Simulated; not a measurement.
# How long does PBE0 take for CH7AlO4?

CH7AlO4 (SMILES C[OH+][Al-]([OH])([OH])[OH]) has 13 atoms, and is taken here as neutral and with spin multiplicity 3, which need not be its ground state. A run at the PBE0/def2-SVPD level (192 basis functions) took 23 s, on 2 threads of an Intel Xeon 6975P-C (Granite Rapids). Every run below took under a minute.

Neighbour distances: Al–O 1.72 to 1.96 Å, C–O 1.42 Å, O–H 0.96 to 0.98 Å, C–H 1.10 Å. Single point, computed with an electronic-structure code. Settings: def2-SVPD (192 functions); unrestricted. PBE0 took 23 s on 2 threads of an Intel Xeon 6975P-C (Granite Rapids). Result: energy −584.80309 hartree.

Another geometry was used too. Neighbour distances: Al–O 1.67 to 1.97 Å, C–O 1.41 Å, O–H 0.94 to 0.96 Å, C–H 1.09 Å. Single point, computed with an electronic-structure code. Settings: def2-SVP (123 functions); unrestricted; no search from other starts. r²SCAN-D4 took 2.8 s on 2 threads of an Intel Xeon 6975P-C (Granite Rapids). Result: energy −585.03462 hartree.

The PBE0/def2-SVPD run was launched with `dft run input.yaml --threads 2 --pin off --max-ram 5220MiB --events-out events.jsonl --progress --plain --runs-dir runs`.

Times are wall-clock times, each measured once on a host shared with other jobs, which makes it rough. The program was a development build of December 2026, and later builds may differ in speed. Unless noted, its times include a search for a lower state from other starts. Results belong to these settings; their convergence is not shown here.
